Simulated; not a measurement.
# What PBE and r²SCAN cost for BSi3H9O

BSi3H9O (SMILES B[SiH]([SiH3])[SiH2]O) has 14 atoms, and is taken here as neutral and with spin multiplicity 3, which need not be its ground state. A run at the r²SCAN-D4/def2-SVP level (127 basis functions) needed 2.8 s, on 2 threads of an Intel Xeon 6975P-C (Granite Rapids). Every run below took under ten seconds.

Neighbour distances include: Si–Si 2.33 to 2.34 Å, Si–O 1.63 Å, B–Si 1.93 Å, Si–H 1.46 to 1.49 Å. Single point, run with an electronic-structure code. Settings: def2-SVP (127 functions); unrestricted; no search from other starts. r²SCAN-D4 took 2.8 s on 2 threads of an Intel Xeon 6975P-C (Granite Rapids). Result: energy −973.34428 hartree.

Another geometry was used too. Neighbour distances include: Si–Si 2.33 to 2.43 Å, Si–O 1.58 Å, B–Si 2.13 Å, Si–H 1.34 to 1.61 Å. The geometry need not be a minimum. Single point with forces, computed with an electronic-structure code. Settings: cc-pVTZ-DK (288 functions); unrestricted. PBE-D3(BJ)-ATM took 8.5 s on 4 threads of an Arm Neoverse V2. Result: energy −975.19737 hartree, dipole 2.93 D.

The r²SCAN-D4/def2-SVP run was launched with `dft run input.yaml --threads 2 --pin off --max-ram 5220MiB --events-out events.jsonl --progress --plain --runs-dir runs`.

Times are wall-clock times, each measured once on a shared host, where other jobs can slow it. The times of the program are those of a development build of December 2026. Unless noted, its times include a search for a lower state from other starts. The results hold for the settings shown, and need not be converged.
